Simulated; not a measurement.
# Timings for WSeS: PBE, HSE06 and more

The system is a crystal of composition WSeS. A run at the HSE06 level (6 atoms, 6×6×2 k mesh) needed 81 s, on 4 threads of an Arm Neoverse V2. Every run below took under five minutes.

Cell: 6 atoms, space group P-3m1, edges of 3.233, 3.233 and 12.828 Å, angles of 90°, 90° and 120°, 19.36 Å³ per atom. Single points with forces, stress and fields on a grid, computed with an electronic-structure code. Settings: no spin polarisation.

| Method | Basis | k mesh | Gap (eV) | Pressure (GPa) | Largest force (eV/Å) | Wall time | Hardware | Notes |
| --- | --- | --- | --- | --- | --- | --- | --- | --- |
| PBE | PAW, 420 eV | 12×12×2 | 0.90 | 3.3 | 0.296 | 4.7 s | 4 threads, Arm Neoverse V2 | also bands on a path |
| r²SCAN | PAW, 500 eV | 6×6×2 | 1.02 | 1.3 | 0.049 | 7.0 s | 4 threads, Arm Neoverse N1 |  |
| HSE06 | PAW, 420 eV | 6×6×2 | 1.40 | −1.0 | 0.267 | 81 s | 4 threads, Arm Neoverse V2 | also bands on a path |
| PBE0 | PAW, 420 eV | 6×6×2 | 2.06 | −1.0 | 0.248 | 85 s | 4 threads, Arm Neoverse V2 | also bands on a path |

No ratio to PBE is drawn for r²SCAN, HSE06 or PBE0, since the runs differ in hardware or settings.

Starting cell: 6 atoms, space group P-3m1, edges of 3.215, 3.215 and 12.477 Å, angles of 90°, 90° and 120°, 18.62 Å³ per atom. Relaxations of cell and atoms, run with an electronic-structure code. Settings: a 12×12×2 k mesh; no spin polarisation. Each run used 4 threads of an Arm Neoverse V2.

| Method | Basis | Relaxed volume (Å³/atom) | Gap (eV) | Wall time | Notes |
| --- | --- | --- | --- | --- | --- |
| PBE-D4 | PAW, 420 eV | 18.70 | 0.76 | 15 s |  |
| r²SCAN+rVV10 | PAW, 500 eV | 19.36 | 0.99 | 55 s | also fields on a grid |

No cost ratio is given, since the runs differ in settings.

The HSE06 run was launched with `dft run input.yaml --threads 4 --pin off --max-ram 5529MiB --backend cpu --events-out ev --progress --plain --runs-dir out`.

Each time is the wall time of a single run on a shared host, where other jobs can slow it. The times of the program are those of a development build of December 2026. Gaps are read on the k mesh, which can miss the band edges. The results hold for the settings shown, and need not be converged.
